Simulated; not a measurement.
# NaSi17N24 at 3 levels of theory: results, times and hardware

The system is a supercell of composition NaSi17N24 with a charge of −3 per cell. A run at the HSE06 level (42 atoms, 1×1×1 shifted k mesh) finished in 14 s, on 8 threads of an Intel Xeon Platinum 8488C (Sapphire Rapids), building on an earlier run. Every run below took under a minute.

Cell: 42 atoms, edges of 7.663, 7.663 and 8.778 Å, angles of 90°, 90° and 120°, 10.63 Å³ per atom. Single points with forces, run with an electronic-structure code. Settings: no spin polarisation. Each one ran with 8 threads of an Intel Xeon Platinum 8488C (Sapphire Rapids).
- PBE (plane waves to 420 eV with PAW (an earlier set); 2×2×2 shifted mesh; started from an earlier run; also populations and analysis of states): 4.4 s; gap 4.32 eV, largest force 0.196 eV/Å
- r²SCAN (plane waves to 500 eV with PAW (an earlier set); 1×1×1 shifted mesh): 3.0 s; gap 5.09 eV, largest force 0.300 eV/Å
- HSE06 (plane waves to 420 eV with PAW (an earlier set); 1×1×1 shifted mesh; started from an earlier run; also populations and analysis of states): 14 s; gap 5.96 eV, largest force 0.340 eV/Å

No ratio to PBE is drawn for r²SCAN or HSE06, since the runs differ in settings.

The HSE06 run was launched with `dft run input.yaml --threads 8 --pin off --max-ram 18841MiB --backend cpu --events-out ev --progress --plain --runs-dir out`.

Each time is the wall time of a single run on a shared host, where other jobs can slow it. The program was a development build of December 2026, and later builds may differ in speed. Gaps lie between the cell's highest filled and lowest empty level on the k mesh. The 1×1×1 mesh is coarse, and a denser one would cost more. Results belong to these settings; their convergence is not shown here.
